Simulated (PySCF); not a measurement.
# C7H7Cl: results and run times by method

C7H7Cl (SMILES CC12C3C4C3C1(Cl)C42) has 15 atoms, and is taken here as neutral and with spin multiplicity 1. An NMR calculation at the PBE0/pcSseg-1 level (178 basis functions) needed 24 s in PySCF, on 1 thread of an Arm Neoverse V1. Every run below took under a minute.

Neighbour distances: C–Cl 1.73 Å, C–C 1.49 to 1.55 Å, C–H 1.07 to 1.09 Å. NMR calculations, run with PySCF 2.14.0 (with in-house routines). Settings: density fitting.
- LDA (6-31G, 90 functions): 10 s on 1 thread of an Intel Xeon Platinum 8488C (Sapphire Rapids); mean C shielding 157.6 ppm, mean H shielding 30.46 ppm, HOMO–LUMO gap 5.80 eV
- HCTH407 (pcSseg-1, 178 functions; also field gradients): 43 s on 1 thread of an Intel Xeon Platinum 8488C (Sapphire Rapids); mean C shielding 145.7 ppm, mean H shielding 29.76 ppm, HOMO–LUMO gap 5.56 eV
- PBE0 (pcSseg-1, 178 functions; also field gradients): 24 s on 1 thread of an Arm Neoverse V1; mean C shielding 149.9 ppm, mean H shielding 29.81 ppm, HOMO–LUMO gap 7.88 eV

No ratio to LDA/6-31G is drawn for PBE0/pcSseg-1, since the runs differ in hardware and settings.

Times are wall-clock times, each measured once on a shared host, where other jobs can slow it. Results belong to these settings; their convergence is not shown here.
